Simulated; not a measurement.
SrO: results and run times by method

The system is a periodic cell of composition SrO. A run at the HSE06 level (64 atoms, 1×1×1 k mesh) finished in 48 s, on one NVIDIA H100 GPU and 4 threads of an AMD EPYC 7R13 (Zen 3).

Cell: 64 atoms, space group Fm-3m, edges of 10.245 Å, angles of 90°, 16.80 Å³ per atom. Single points with forces, populations and analysis of states, run with an electronic-structure code. Settings: a 1×1×1 k mesh; no spin polarisation. Each one ran with one NVIDIA H100 GPU and 4 threads of an AMD EPYC 7R13 (Zen 3).

Method  Basis        Gap (eV)  Wall time
r²SCAN  PAW, 500 eV  3.72      10 s
HSE06   PAW, 420 eV  4.75      48 s

No ratio is drawn from the two times, since the runs differ in settings.

The HSE06 run was launched with:
    dft run in.yaml --threads 4 --pin off --max-ram 61750MiB --runs-dir r --events-out ev --progress --plain --backend cuda --devices 0, --max-vram 37GiB

Each time is the wall time of a single run on a shared host, where other jobs can slow it. Other jobs may have used the GPU too. The program was a development build of December 2026, and later builds may differ in speed. Gaps are read on the k mesh, which can miss the band edges. The results hold for the settings shown, and need not be converged.
